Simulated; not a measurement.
# The cost of calculations on CH6Cl2O2Si2

CH6Cl2O2Si2 (SMILES O[SiH](O)C[SiH](Cl)Cl) has 13 atoms, and is taken here as neutral and with spin multiplicity 1. A run at the CCSD(T)/def2-TZVPP level (345 basis functions) finished in 18 s, on one NVIDIA H100 GPU and 2 threads of an AMD EPYC 7R13 (Zen 3).

Neighbour distances include: Si–Cl 2.05 to 2.07 Å, Si–O 1.64 Å, Si–C 1.84 to 1.87 Å, Si–H 1.47 to 1.48 Å. Single points, computed with an electronic-structure code. Hardware for each run: one NVIDIA H100 GPU and 2 threads of an AMD EPYC 7R13 (Zen 3).

| Method | Basis | Energy (hartree) | Correlation energy (hartree) | HOMO–LUMO gap (eV) | Dipole (D) | Wall time | Notes |
| --- | --- | --- | --- | --- | --- | --- | --- |
| PBE-D4 | def2-TZVPP (345 functions) | −1691.04196 | – | 6.55 | 1.48 | 14 s | also forces |
| r²SCAN-D4 | def2-TZVPP (345 functions) | −1691.72327 | – | 7.30 | 1.55 | 17 s | also forces |
| PBE0-D4 | def2-TZVPP (345 functions) | −1691.18230 | – | 8.82 | – | 13 s |  |
| ωB97M-V | def2-TZVPP (345 functions) | −1691.78092 | – | 12.68 | 1.54 | 14 s | also forces |
| ωB97X-V | def2-TZVPP (345 functions) | −1691.63816 | – | 13.22 | – | 13 s |  |
| B2PLYP | def2-TZVPP (345 functions) | −1691.29346 | – | – | – | 18 s | 23 frozen orbitals |
| MP2 | def2-QZVPP (631 functions) | −1689.76726 | −1.37982 | – | – | 16 s | 23 frozen orbitals |
| CCSD(T) | def2-TZVPP (345 functions) | −1689.71875 | −1.38430 | – | – | 18 s | 23 frozen orbitals |

No ratio to PBE-D4/def2-TZVPP is drawn for the higher levels, because of different settings or a GPU on a shared host. A busy host probably lengthened these runs.

The CCSD(T)/def2-TZVPP run was launched with `dft run in.yaml --threads 2 --pin off --events-out ev --progress --plain --max-ram 32768MiB --backend cuda --devices 0, --max-vram 18GiB`.

Each time is the wall time of a single run on a host shared with other jobs, which makes it rough. Other jobs may have used the GPU too. The program was a development build of December 2026, and later builds may differ in speed. Unless noted, its times include a search for a lower state from other starts. Results belong to these settings; their convergence is not shown here.
